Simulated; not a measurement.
C8H14 at 11 levels of theory: results, times and hardware

C8H14 (SMILES CCC#CCCCC) has 22 atoms, and is taken here as neutral and with spin multiplicity 1. A run at the CCSD(T)/def2-TZVPP level (444 basis functions) took 42 s, on one NVIDIA H100 GPU and 2 threads of an AMD EPYC 7R13 (Zen 3). Every run below took under a minute.

Neighbour distances: C–C 1.20 to 1.53 Å, C–H 1.09 to 1.10 Å. Single points, run with an electronic-structure code. Each one ran with one NVIDIA H100 GPU and 2 threads of an AMD EPYC 7R13 (Zen 3).

Method        Basis                       Energy (hartree)  Correlation energy (hartree)  HOMO–LUMO gap (eV)  Dipole (D)  Wall time  Notes
BLYP-D4       def2-TZVPP (444 functions)  −313.20134        –                             5.98                –           5.5 s
revPBE-D4     def2-TZVPP (444 functions)  −313.29777        –                             6.08                –           3.7 s
B97M-V        def2-TZVPP (444 functions)  −313.35581        –                             6.52                –           5.5 s
r²SCAN-D4     def2-TZVPP (444 functions)  −313.14657        –                             6.71                0.20        7.0 s      also forces
CAM-B3LYP-D4  def2-TZVPP (444 functions)  −313.17117        –                             10.25               –           4.9 s
HSE06-D4      def2-TZVPP (444 functions)  −312.94463        –                             7.36                –           4.2 s
PBE0-D4       def2-TZVPP (444 functions)  −312.96543        –                             8.14                –           5.5 s
B2PLYP        def2-TZVPP (444 functions)  −313.04481        –                             –                   –           7.5 s      8 frozen orbitals
MP2           def2-QZVPP (876 functions)  −312.61094        −1.43332                      –                   –           17 s       8 frozen orbitals
RPA@PBE       def2-TZVPP (444 functions)  −313.33518        −2.24357                      –                   –           5.5 s      8 frozen orbitals
CCSD(T)       def2-TZVPP (444 functions)  −312.64513        −1.48157                      –                   –           42 s       8 frozen orbitals

No ratio to BLYP-D4/def2-TZVPP is drawn for the higher levels, because of different settings or a GPU on a shared host. A busy host probably lengthened the runs of r²SCAN-D4/def2-TZVPP, CAM-B3LYP-D4/def2-TZVPP and CCSD(T)/def2-TZVPP.

The CCSD(T)/def2-TZVPP run was launched with:
    dft run in.yaml --threads 2 --pin off --events-out ev --progress --plain --max-ram 22528MiB --backend cuda --devices 0, --max-vram 18GiB

Each time is the wall time of a single run on a host shared with other jobs, which makes it rough. Other jobs may have used the GPU too. The program was a development build of December 2026, and later builds may differ in speed. Unless noted, its times include a search for a lower state from other starts. The results hold for the settings shown, and need not be converged.
